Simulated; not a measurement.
# How long does B3LYP take for GeN2H4F2?

GeN2H4F2 has 9 atoms, and is taken here with a charge of +1 and with spin multiplicity 2. A run at the B3LYP/6-31G* level (103 basis functions) finished in 24 s, on 1 thread of an Arm Neoverse V1. Every run below took under a minute.

Neighbour distances: Ge–F 1.73 Å, Ge–N 1.79 Å, N–H 1.01 Å. Single points, run with an electronic-structure code. Settings: unrestricted. Each one ran with 1 thread of an Arm Neoverse V1.

| Method | Basis | Energy (hartree) | Wall time |
| --- | --- | --- | --- |
| HF | STO-3G (42 functions) | −2357.45911 | 1.9 s |
| B3LYP | 6-31G* (103 functions) | −2388.08526 | 24 s |

No ratio is drawn from the two times, since the runs differ in settings.

The B3LYP/6-31G* run was launched with `dft run molecule.yaml --threads 1 --pin off --max-ram 2610MiB --events-out events.jsonl --progress --plain --runs-dir runs`.

Times are wall-clock times, each measured once on a shared host, where other jobs can slow it. The times of the program are those of a development build of December 2026. Unless noted, its times include a search for a lower state from other starts. The results hold for the settings shown, and need not be converged.
